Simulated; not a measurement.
# How long does PBE0 take for Sn26H31Br?

Sn26H31Br has 58 atoms, and is taken here as neutral and with spin multiplicity 3, which need not be its ground state. A run at the PBE0-D4/def2-SVP level (863 basis functions) finished in 31 s, on one NVIDIA H100 GPU and 11 threads of an AMD EPYC 7R13 (Zen 3). Every run below took under a minute.

Neighbour distances: Sn–Sn 2.80 to 2.82 Å, Sn–Br 2.56 Å, Sn–H 1.72 to 1.73 Å. Single points, run with an electronic-structure code. Settings: def2-SVP (863 functions); unrestricted; no search from other starts; density fitting; core potential. Each one ran with one NVIDIA H100 GPU and 11 threads of an AMD EPYC 7R13 (Zen 3).
- PBE-D4 (started from an earlier run): 27 s; energy −8164.46142 hartree
- PBE0-D4: 31 s; energy −8164.84462 hartree

No ratio is drawn from the two times, since the runs differ in settings.

The PBE0-D4 run was launched with `dft run in.yaml --threads 11 --pin off --events-out ev --progress --plain --max-ram 174080MiB --backend cuda --devices 0, --max-vram 75GiB`.

Times are wall-clock times, each measured once on a shared host, where other jobs can slow it. The times of the program are those of a development build of December 2026. The results hold for the settings shown, and need not be converged.
